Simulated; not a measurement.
C2H3CaP at 2 levels of theory: results, times and hardware

C2H3CaP has 7 atoms, and is taken here as neutral and with spin multiplicity 1. A run at the r²SCAN-D4/def2-SVP level (85 basis functions) finished in 2.9 s, on 2 threads of an Arm Neoverse V1. Every run below took under ten seconds.

Neighbour distances: Ca–C 2.37 to 3.01 Å, C–P 1.74 to 1.84 Å, C–C 1.51 Å, C–H 1.09 to 1.11 Å. Single points, run with an electronic-structure code. Each run used 2 threads of an Arm Neoverse V1.

Method     Basis                    Energy (hartree)  Wall time  Notes
r²SCAN-D4  def2-SVP (85 functions)  −1096.48920       2.9 s      no search from other starts
HF         STO-3G (35 functions)    −1083.28446       0.18 s

No cost ratio is given, since the runs differ in settings.

The r²SCAN-D4/def2-SVP run was launched with:
    dft run input.yaml --threads 2 --pin off --max-ram 4350MiB --events-out events.jsonl --progress --plain --runs-dir runs

Each time is the wall time of a single run on a host shared with other jobs, which makes it rough. The program was a development build of December 2026, and later builds may differ in speed. Unless noted, its times include a search for a lower state from other starts. The results hold for the settings shown, and need not be converged.
